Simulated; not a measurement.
How long does r²SCAN take for Be2Se3?

The system is a periodic cell of composition Be2Se3. A run at the r²SCAN level (10 atoms, 8×8×2 k mesh) finished in 10 min, on 1 thread of an Intel Xeon Platinum 8488C (Sapphire Rapids).

Cell: 10 atoms, edges of 3.709, 3.773 and 17.163 Å, angles of 87.5°, 89.8° and 60.6°, 20.89 Å³ per atom. Single points with forces and stress, computed with an electronic-structure code. Settings: no spin polarisation. Hardware for each run: 1 thread of an Intel Xeon Platinum 8488C (Sapphire Rapids).

Method  Basis        k mesh  Gap (eV)  Pressure (GPa)  Largest force (eV/Å)  Wall time  Notes
PBE     PAW, 420 eV  4×4×1   1.01      0.0             0.055                 8.1 s
r²SCAN  PAW, 500 eV  8×8×2   1.22      −0.7            0.113                 10 min     also bands on a path, DOS, Bader charges and populations

No cost ratio is given, since the runs differ in settings.

The r²SCAN run was launched with:
    dft run input.yaml --threads 1 --pin off --max-ram 2560MiB --backend cpu --events-out ev --progress --plain --runs-dir out

Each time is the wall time of a single run on a shared host, where other jobs can slow it. The program was a development build of December 2026, and later builds may differ in speed. Gaps are read on the k mesh, which can miss the band edges. Results belong to these settings; their convergence is not shown here.
